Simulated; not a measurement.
# Timings for C2H9OSbSi: r²SCAN and PBE0-DH

C2H9OSbSi (SMILES C[O][Sb]([CH3])[SiH3]) has 14 atoms, and is taken here as neutral and with spin multiplicity 3, which need not be its ground state. A run at the PBE0-DH/def2-TZVPD level (294 basis functions) took 3.7 min, on 4 threads of an Intel Xeon Platinum 8259CL (Cascade Lake). Every run below took under ten minutes.

Neighbour distances include: Si–Sb 2.59 Å, Sb–O 1.99 Å, C–Sb 2.15 Å, C–O 1.40 Å. Single points, run with an electronic-structure code. Each run used 4 threads of an Intel Xeon Platinum 8259CL (Cascade Lake).

| Method | Basis | Energy (hartree) | Wall time | Notes |
| --- | --- | --- | --- | --- |
| r²SCAN | ANO-RCC-VTZP (318 functions) | −6927.63846 | 5.0 min | restricted open-shell |
| PBE0-DH | def2-TZVPD (294 functions) | −686.15000 | 3.7 min | 12 frozen orbitals; unrestricted; core potential; also forces |

No ratio is drawn from the two times, since the runs differ in settings.

The PBE0-DH/def2-TZVPD run was launched with `dft run in.yaml --threads 4 --pin off --events-out ev --progress --plain --max-ram 11315MiB`.

Each time is the wall time of a single run on a shared host, where other jobs can slow it. The times of the program are those of a development build of December 2026. Unless noted, its times include a search for a lower state from other starts. The results hold for the settings shown, and need not be converged.
